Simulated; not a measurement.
# GeN2H5F at 4 levels of theory: results, times and hardware

GeN2H5F (SMILES [NH]=[GeH-]([NH3+])[F]) has 9 atoms, and is taken here as neutral and with spin multiplicity 1. A run at the CCSD(T)/def2-SVP level (99 basis functions) finished in 35 s, on 1 thread of an Intel Xeon at 2.5 GHz (Skylake/Cascade Lake).

Neighbour distances: Ge–F 1.81 Å, Ge–N 1.73 to 2.09 Å, Ge–H 1.54 Å, N–H 1.02 to 1.03 Å. Single points, run with an electronic-structure code. Each run used 1 thread of an Intel Xeon at 2.5 GHz (Skylake/Cascade Lake).
- PBE0 (def2-TZVPD, 213 functions; also forces): 26 s; energy −2288.97951 hartree, HOMO–LUMO gap 5.52 eV, dipole 5.12 D
- MP2 (def2-TZVPP, 211 functions; 12 frozen orbitals): 22 s; energy −2287.66583 hartree, correlation energy −0.95577 hartree
- CCSD(T) (def2-SVP, 99 functions; 12 frozen orbitals): 35 s; energy −2286.99016 hartree, correlation energy −0.81694 hartree

No ratio to PBE0/def2-TZVPD is drawn for MP2/def2-TZVPP or CCSD(T)/def2-SVP, since the runs differ in settings.

Another geometry was used too. Neighbour distances: Ge–F 1.76 Å, Ge–N 1.68 to 2.36 Å, Ge–H 1.53 Å, N–H 1.01 Å. Single point, run with an electronic-structure code. Settings: def2-SVP (99 functions); no search from other starts. r²SCAN-D4 took 8.2 s on 1 thread of an Intel Xeon at 2.5 GHz (Skylake/Cascade Lake). Result: energy −2288.82134 hartree.

A busy host probably lengthened the run of r²SCAN-D4.

The CCSD(T)/def2-SVP run was launched with `dft run input.yaml --threads 1 --pin off --max-ram 2610MiB --events-out events.jsonl --progress --plain --runs-dir runs`.

Times are wall-clock times, each measured once on a host shared with other jobs, which makes it rough. The times of the program are those of a development build of December 2026. Unless noted, its times include a search for a lower state from other starts. The results hold for the settings shown, and need not be converged.
